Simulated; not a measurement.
Timings for CH2AuBrMgSi: PBE0, CCSD(T) and more

CH2AuBrMgSi (SMILES C=[Si]([Au])[Mg][Br]) has 7 atoms, and is taken here as neutral and with spin multiplicity 1. A run at the CCSD(T)/def2-SVP level (124 basis functions) finished in 48 s, on 2 threads of an Arm Neoverse V1. Every run below took under a minute.

Neighbour distances include: Au–Si 2.32 Å, Mg–Br 2.37 Å, Mg–Si 2.53 Å, Si–C 1.74 Å. Single points, run with an electronic-structure code. Settings: core potential. Each run used 2 threads of an Arm Neoverse V1.

Method   Basis                       Energy (hartree)  Correlation energy (hartree)  HOMO–LUMO gap (eV)  Dipole (D)  Wall time  Notes
PBE0     def2-TZVPD (233 functions)  −3238.29307       –                             3.93                1.67        15 s       also forces
MP2      def2-TZVPP (237 functions)  −3236.24835       −1.38094                      –                   –           11 s       16 frozen orbitals
CCSD(T)  def2-SVP (124 functions)    −3235.21884       −0.89071                      –                   –           48 s       16 frozen orbitals

No ratio to PBE0/def2-TZVPD is drawn for MP2/def2-TZVPP or CCSD(T)/def2-SVP, since the runs differ in settings.

The CCSD(T)/def2-SVP run was launched with:
    dft run input.yaml --threads 2 --pin off --max-ram 4350MiB --events-out events.jsonl --progress --plain --runs-dir runs

Times are wall-clock times, each measured once on a shared host, where other jobs can slow it. The times of the program are those of a development build of December 2026. Unless noted, its times include a search for a lower state from other starts. The results hold for the settings shown, and need not be converged.
